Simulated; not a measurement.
# What r²SCAN and CCSD(T) cost for C2H7GaMg

C2H7GaMg has 11 atoms, and is taken here as neutral and with spin multiplicity 1. A run at the CCSD(T)/def2-SVP level (113 basis functions) took 14 s, on 2 threads of an Intel Xeon at 2.7 GHz. Every run below took under a minute.

Neighbour distances include: Mg–Ga 2.59 Å, Ga–C 1.99 Å, Mg–C 2.09 Å, Mg–H 1.89 Å. Single points, computed with an electronic-structure code. Each one ran with 2 threads of an Intel Xeon at 2.7 GHz.

| Method | Basis | Energy (hartree) | Correlation energy (hartree) | Wall time | Notes |
| --- | --- | --- | --- | --- | --- |
| MP2 | def2-TZVPP (240 functions) | −2203.45597 | −0.79600 | 9.0 s | 12 frozen orbitals |
| CCSD(T) | def2-SVP (113 functions) | −2202.85899 | −0.61029 | 14 s | 12 frozen orbitals |

No cost ratio is given, since the runs differ in settings.

Another geometry was used too. Neighbour distances include: Mg–Ga 3.17 Å, Ga–C 2.17 Å, Mg–C 2.13 Å, Mg–H 1.66 Å. Single point, run with an electronic-structure code. Settings: def2-SVP (113 functions); no search from other starts. r²SCAN-D4 took 2.0 s on 2 threads of an Intel Xeon at 2.7 GHz. Result: energy −2204.82883 hartree.

The CCSD(T)/def2-SVP run was launched with `dft run input.yaml --threads 2 --pin off --max-ram 4350MiB --events-out events.jsonl --progress --plain --runs-dir runs`.

Each time is the wall time of a single run on a shared host, where other jobs can slow it. The times of the program are those of a development build of December 2026. Unless noted, its times include a search for a lower state from other starts. The results hold for the settings shown, and need not be converged.
